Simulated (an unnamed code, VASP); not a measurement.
# SiSbS3: results and run times by method

The system is a crystal of composition SiSbS3. A run at the r²SCAN level (10 atoms, 6×6×6 k mesh) took 25 s in the unnamed code, on 1 thread of an AMD EPYC 9R45 (Zen 5).

Starting cell: 10 atoms, space group R-3, edges of 7.958 Å, angles of 48.1°, 25.54 Å³ per atom. Relaxation of cell and atoms, run with VASP 6.6.1. Settings: plane waves to 500 eV with PAW (S, Sb, Si); a 6×6×6 k mesh; no spin polarisation; PBE. Result: relaxed volume 26.97 Å³/atom, gap 1.26 eV.

Another cell: 10 atoms, space group R-3, edges of 8.413 Å, angles of 45.3°, 27.41 Å³ per atom. Single point with forces and stress, run with the unnamed code. Settings: plane waves to 500 eV with PAW; a 6×6×6 k mesh; no spin polarisation. r²SCAN took 25 s on 1 thread of an AMD EPYC 9R45 (Zen 5). Result: gap 1.48 eV, pressure −1.3 GPa, largest force 0.183 eV/Å.

The r²SCAN run was launched with `dft run input.yaml --threads 1 --pin off --max-ram 2560MiB --backend cpu --events-out ev --progress --plain --runs-dir out`.

Each time is the wall time of a single run on a shared host, where other jobs can slow it. The times of the unnamed code are those of a development build of December 2026. Gaps are read on the k mesh, which can miss the band edges. Results belong to these settings; their convergence is not shown here.
